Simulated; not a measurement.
# How long does CCSD(T) take for C6H5ClN2?

C6H5ClN2 (SMILES N=Cc1cncc(Cl)c1) has 14 atoms, and is taken here as neutral and with spin multiplicity 1. A run at the CCSD(T)/def2-SVP level (155 basis functions) took 39 s, on 4 threads of an Arm Neoverse V2.

Neighbour distances include: C–Cl 1.74 Å, C–N 1.27 to 1.33 Å, C–C 1.39 to 1.48 Å, N–H 1.02 Å. Single points, computed with an electronic-structure code. Each run used 4 threads of an Arm Neoverse V2.
- MP2 (def2-TZVPP, 360 functions; 13 frozen orbitals): 11 s; energy −800.14608 hartree, correlation energy −1.51785 hartree
- CCSD(T) (def2-SVP, 155 functions; 13 frozen orbitals): 39 s; energy −799.41899 hartree, correlation energy −1.32885 hartree

No ratio is drawn from the two times, since the runs differ in settings.

Another geometry was used too. Neighbour distances include: C–Cl 1.73 Å, C–N 1.26 to 1.32 Å, C–C 1.38 to 1.47 Å, N–H 1.02 Å. Single point, computed with an electronic-structure code. Settings: def2-SVP (155 functions); no search from other starts. r²SCAN-D4 took 1.9 s on 4 threads of an Arm Neoverse V2. Result: energy −800.70772 hartree.

The CCSD(T)/def2-SVP run was launched with `dft run input.yaml --threads 4 --pin off --max-ram 7830MiB --events-out events.jsonl --progress --plain --runs-dir runs`.

Times are wall-clock times, each measured once on a host shared with other jobs, which makes it rough. The program was a development build of December 2026, and later builds may differ in speed. Unless noted, its times include a search for a lower state from other starts. Results belong to these settings; their convergence is not shown here.
